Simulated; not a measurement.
# How long does r²SCAN take for CH4OSi2?

CH4OSi2 (SMILES C1O[SiH]=[SiH]1) has 8 atoms, and is taken here as neutral and with spin multiplicity 1. A run at the r²SCAN-D4/def2-SVP level (84 basis functions) finished in 4.2 s, on 2 threads of an AMD EPYC (Zen 3).

Neighbour distances include: Si–Si 2.31 Å, Si–O 1.63 Å, Si–C 1.96 Å, C–O 1.43 Å. Single points, computed with an electronic-structure code. Each run used 2 threads of an AMD EPYC (Zen 3).
- r²SCAN-D4 (def2-SVP, 84 functions; no search from other starts): 4.2 s; energy −694.25066 hartree
- HF (STO-3G, 32 functions): 0.84 s; energy −684.68172 hartree

No ratio is drawn from the two times, since the runs differ in settings.

The r²SCAN-D4/def2-SVP run was launched with `dft run input.yaml --threads 2 --pin off --max-ram 4350MiB --events-out events.jsonl --progress --plain --runs-dir runs`.

Each time is the wall time of a single run on a shared host, where other jobs can slow it. The times of the program are those of a development build of December 2026. Unless noted, its times include a search for a lower state from other starts. Results belong to these settings; their convergence is not shown here.
